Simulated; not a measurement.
# SnTeO3: results and run times by method

The system is a crystal of composition SnTeO3. A run at the r²SCAN level (10 atoms, 6×6×6 k mesh) finished in 24 s, on 1 thread of an AMD EPYC 9R45 (Zen 5). Every run below took under five minutes.

Cell: 10 atoms, space group R-3, edges of 9.461 Å, angles of 34.2°, 23.89 Å³ per atom. Single points with forces and stress, computed with an electronic-structure code. Settings: a 6×6×6 k mesh; no spin polarisation. Each run used 1 thread of an AMD EPYC 9R45 (Zen 5).
- PBE (plane waves to 420 eV with PAW; also bands on a path, DOS, Bader charges, populations and fields on a grid): 2.4 min; gap 1.97 eV, pressure 0.0 GPa, largest force 0.004 eV/Å
- r²SCAN (plane waves to 500 eV with PAW): 24 s; gap 2.22 eV, pressure −3.2 GPa, largest force 0.680 eV/Å

No cost ratio is given, since the runs differ in settings.

The r²SCAN run was launched with `dft run input.yaml --threads 1 --pin off --max-ram 2560MiB --backend cpu --events-out ev --progress --plain --runs-dir out`.

Times are wall-clock times, each measured once on a host shared with other jobs, which makes it rough. The program was a development build of December 2026, and later builds may differ in speed. Gaps are read on the k mesh, which can miss the band edges. The results hold for the settings shown, and need not be converged.
